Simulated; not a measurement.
# C2H7NaSi: results and run times by method

C2H7NaSi (SMILES C[SiH](C)[Na]) has 11 atoms, and is taken here as neutral and with spin multiplicity 1. A run at the CCSD(T)/def2-SVP level (96 basis functions) needed 13 s, on 1 thread of an Arm Neoverse V2. Every run below took under a minute.

Neighbour distances: Na–Si 2.79 Å, Si–C 1.92 Å, Si–H 1.51 Å, C–H 1.10 Å. Single points, run with an electronic-structure code. Hardware for each run: 1 thread of an Arm Neoverse V2.
- PBE0 (def2-TZVPD, 215 functions; also forces): 15 s; energy −531.92154 hartree, HOMO–LUMO gap 3.28 eV, dipole 6.34 D
- MP2 (def2-TZVPP, 234 functions; 8 frozen orbitals): 9.6 s; energy −531.29441 hartree, correlation energy −0.66657 hartree
- CCSD(T) (def2-SVP, 96 functions; 8 frozen orbitals): 13 s; energy −530.85072 hartree, correlation energy −0.47177 hartree

No ratio to PBE0/def2-TZVPD is drawn for MP2/def2-TZVPP or CCSD(T)/def2-SVP, since the runs differ in settings.

Another geometry was used too. Neighbour distances: Na–Si 2.75 Å, Si–C 1.91 Å, Si–H 1.50 Å, C–H 1.09 Å. Single point, computed with an electronic-structure code. Settings: def2-SVP (96 functions); no search from other starts. r²SCAN-D4 took 3.9 s on 1 thread of an Arm Neoverse V2. Result: energy −531.88475 hartree.

The CCSD(T)/def2-SVP run was launched with `dft run input.yaml --threads 1 --pin off --max-ram 2610MiB --events-out events.jsonl --progress --plain --runs-dir runs`.

Times are wall-clock times, each measured once on a shared host, where other jobs can slow it. The program was a development build of December 2026, and later builds may differ in speed. Unless noted, its times include a search for a lower state from other starts. The results hold for the settings shown, and need not be converged.
